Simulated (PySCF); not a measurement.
# What PBE and PBE0 cost for C5H8BF3O2

C5H8BF3O2 (SMILES FC(F)(F)CC1CCOBO1) has 19 atoms, and is taken here as neutral and with spin multiplicity 1. An NMR calculation at the PBE0/pcSseg-1 level (227 basis functions) finished in 80 s in PySCF, on 1 thread of an Arm Neoverse N1. Every run below took under ten minutes.

Neighbour distances include: C–F 1.33 to 1.34 Å, C–O 1.41 Å, B–O 1.36 Å, C–C 1.51 to 1.52 Å. NMR calculations, computed with PySCF 2.14.0 (with in-house routines). Settings: density fitting. Hardware for each run: 1 thread of an Arm Neoverse N1.

| Method | Basis | Mean C shielding (ppm) | Mean H shielding (ppm) | HOMO–LUMO gap (eV) | Wall time | Notes |
| --- | --- | --- | --- | --- | --- | --- |
| PBE | pcSseg-2 (508 functions) | 106.4 | 28.15 | 6.48 | 5.7 min |  |
| PBE0 | pcSseg-1 (227 functions) | 116.8 | 28.26 | 9.24 | 80 s | continuum solvent, chloroform; also field gradients |

No ratio is drawn from the two times, since the runs differ in settings.

Times are wall-clock times, each measured once on a shared host, where other jobs can slow it. The results hold for the settings shown, and need not be converged.
